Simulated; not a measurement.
# The cost of calculations on LiGaO2

The system is a crystal of composition LiGaO2. A run at the HSE06 level (4 atoms, 6×6×2 k mesh) needed 18 s, on 4 threads of an Arm Neoverse N1. Every run below took under a minute.

Cell: 4 atoms, space group P3m1, edges of 3.119, 3.119 and 5.075 Å, angles of 90°, 90° and 120°, 10.69 Å³ per atom. Single points with forces and stress, computed with an electronic-structure code. Settings: plane waves to 420 eV with PAW; no spin polarisation. Hardware for each run: 4 threads of an Arm Neoverse N1.
- PBEsol (6×6×4 mesh; also fields on a grid): 1.7 s; gap 0.82 eV, pressure 1.0 GPa, largest force 0.186 eV/Å
- HSE06 (6×6×2 mesh): 18 s; gap 2.49 eV, pressure 0.2 GPa, largest force 0.117 eV/Å

No cost ratio is given, since the runs differ in settings.

The HSE06 run was launched with `dft run input.yaml --threads 4 --pin off --max-ram 3686MiB --backend cpu --events-out ev --progress --plain --runs-dir out`.

Times are wall-clock times, each measured once on a shared host, where other jobs can slow it. The times of the program are those of a development build of December 2026. Gaps are read on the k mesh, which can miss the band edges. The results hold for the settings shown, and need not be converged.
